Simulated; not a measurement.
# Timings for RuF6: PBE, MP2 and more

RuF6 has 7 atoms, and is taken here with a charge of +1 and with spin multiplicity 2. A run at the MP2/def2-QZVPP level (430 basis functions) took 1.7 min, on one NVIDIA H100 GPU and 2 threads of an AMD EPYC 7R13 (Zen 3). Every run below took under five minutes.

Neighbour distances: Ru–F 1.81 Å. Single points, run with an electronic-structure code. Settings: unrestricted; core potential.

| Method | Basis | Energy (hartree) | Correlation energy (hartree) | Wall time | Hardware | Notes |
| --- | --- | --- | --- | --- | --- | --- |
| PBE-D4 | def2-TZVPP (242 functions) | −693.30497 | – | 68 s | 2 threads, AMD EPYC 7R13 (Zen 3) |  |
| r²SCAN-D4 | def2-TZVPP (242 functions) | −693.59981 | – | 2.1 min | 2 threads, AMD EPYC 7R13 (Zen 3) |  |
| B3LYP-D4 | def2-TZVPP (242 functions) | −693.75405 | – | 71 s | 2 threads, AMD EPYC 7R13 (Zen 3) |  |
| PBE0-D4 | def2-TZVPP (242 functions) | −693.12137 | – | 76 s | 2 threads, AMD EPYC 7R13 (Zen 3) |  |
| ωB97M-V | def2-TZVPP (242 functions) | −693.43093 | – | 3.6 min | 2 threads, AMD EPYC 7R13 (Zen 3) |  |
| MP2 | def2-QZVPP (430 functions) | −692.64751 | −2.25625 | 1.7 min | 1 × NVIDIA H100 + 2 threads, AMD EPYC 7R13 (Zen 3) | 6 frozen orbitals |

No ratio to PBE-D4/def2-TZVPP is drawn for the higher levels, because of different hardware or settings or searches for a lower state. ⟨S²⟩ of the unrestricted determinant reaches 2.69, against 0.75 for a pure spin state.

Another geometry was used too. Neighbour distances: Ru–F 1.84 Å. Single points, computed with an electronic-structure code. Settings: unrestricted; no search from other starts; core potential; started from an earlier run. Each run used 4 threads of an Arm Neoverse V1.

| Method | Basis | Energy (hartree) | Correlation energy (hartree) | Wall time | Notes |
| --- | --- | --- | --- | --- | --- |
| PBE-D4 | def2-TZVP (226 functions) | −693.28328 | – | 14 s |  |
| CCSD(T) | def2-SVP (115 functions) | −691.13178 | −1.60971 | 3.3 min | 6 frozen orbitals |

No ratio is drawn from the two times, since the runs differ in settings. ⟨S²⟩ of the unrestricted determinant reaches 2.94, against 0.75 for a pure spin state. The T1 diagnostic reaches 0.087, so coupled cluster is less dependable here than usual.

The MP2/def2-QZVPP run was launched with `dft run in.yaml --threads 2 --pin off --events-out ev --progress --plain --max-ram 32768MiB --backend cuda --devices 0, --max-vram 18GiB`.

Each time is the wall time of a single run on a host shared with other jobs, which makes it rough. Other jobs may have used the GPU too. The program was a development build of December 2026, and later builds may differ in speed. Unless noted, its times include a search for a lower state from other starts. Results belong to these settings; their convergence is not shown here.
